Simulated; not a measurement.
# ZnAlH2: results and run times by method

ZnAlH2 has 4 atoms, and is taken here as neutral and with spin multiplicity 2. A run at the CCSD(T)/def2-TZVPP level (134 basis functions) needed 33 s, on 2 threads of an Arm Neoverse V1.

Neighbour distances: Zn–Al 2.51 Å, Zn–H 1.57 Å, Al–H 1.61 Å. Single points, computed with an electronic-structure code. Settings: def2-TZVPP (134 functions); unrestricted. Each run used 2 threads of an Arm Neoverse V1.

| Method | Energy (hartree) | Correlation energy (hartree) | Wall time | Notes |
| --- | --- | --- | --- | --- |
| PBE-D4 | −2022.55926 | – | 3.3 s |  |
| r²SCAN-D4 | −2022.92034 | – | 8.5 s |  |
| B3LYP-D4 | −2023.04594 | – | 4.1 s |  |
| PBE0-D4 | −2022.59979 | – | 3.4 s |  |
| ωB97M-V | −2022.83661 | – | 14 s |  |
| CCSD(T) | −2021.39446 | −0.56093 | 33 s | 14 frozen orbitals |

No ratio to PBE-D4 is drawn for the higher levels, because of different settings or searches for a lower state.

The CCSD(T) run was launched with `dft run in.yaml --threads 2 --pin off --events-out ev --progress --plain --max-ram 4352MiB`.

Each time is the wall time of a single run on a host shared with other jobs, which makes it rough. The program was a development build of December 2026, and later builds may differ in speed. Unless noted, its times include a search for a lower state from other starts. Results belong to these settings; their convergence is not shown here.
